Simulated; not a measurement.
# The cost of calculations on C2O2Se

C2O2Se (SMILES O=C=C1O[Se]1) has 5 atoms, and is taken here as neutral and with spin multiplicity 1. A run at the r²SCAN-D4/def2-SVP level (88 basis functions) needed 5.4 s, on 1 thread of an AMD EPYC (Zen 3).

Neighbour distances: Se–O 1.85 Å, C–Se 1.90 Å, C–O 1.17 to 1.35 Å, C–C 1.31 Å. Single points, computed with an electronic-structure code. Each one ran with 1 thread of an AMD EPYC (Zen 3).
- r²SCAN-D4 (def2-SVP, 88 functions; no search from other starts): 5.4 s; energy −2627.48320 hartree
- HF (STO-3G, 38 functions): 1.6 s; energy −2595.87438 hartree

No ratio is drawn from the two times, since the runs differ in settings.

The r²SCAN-D4/def2-SVP run was launched with `dft run input.yaml --threads 1 --pin off --max-ram 2610MiB --events-out events.jsonl --progress --plain --runs-dir runs`.

Times are wall-clock times, each measured once on a host shared with other jobs, which makes it rough. The times of the program are those of a development build of December 2026. Unless noted, its times include a search for a lower state from other starts. Results belong to these settings; their convergence is not shown here.
